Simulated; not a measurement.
# How long does r²SCAN take for CdSi2NH6F?

CdSi2NH6F has 11 atoms, and is taken here as neutral and with spin multiplicity 3, which need not be its ground state. A run at the r²SCAN-D4/def2-SVP level (125 basis functions) finished in 7.2 s, on 2 threads of an Arm Neoverse V1. Every run below took under a minute.

Neighbour distances include: Cd–Si 2.56 Å, Cd–F 2.21 Å, Si–Si 2.34 Å, Si–H 1.47 to 1.48 Å. No bond of normal length joins CdSi2H3F and NH3, which come within 2.19 Å. Single points, run with an electronic-structure code. Settings: unrestricted. Each run used 2 threads of an Arm Neoverse V1.

| Method | Basis | Energy (hartree) | Wall time | Notes |
| --- | --- | --- | --- | --- |
| r²SCAN-D4 | def2-SVP (125 functions) | −904.47021 | 7.2 s | no search from other starts; core potential |
| HF | STO-3G (61 functions) | −6137.90892 | 15 s |  |

No cost ratio is given, since the runs differ in settings. ⟨S²⟩ of the unrestricted determinant reaches 2.51, against 2.00 for a pure spin state.

The r²SCAN-D4/def2-SVP run was launched with `dft run input.yaml --threads 2 --pin off --max-ram 5220MiB --events-out events.jsonl --progress --plain --runs-dir runs`.

Times are wall-clock times, each measured once on a shared host, where other jobs can slow it. The program was a development build of December 2026, and later builds may differ in speed. Unless noted, its times include a search for a lower state from other starts. The results hold for the settings shown, and need not be converged.
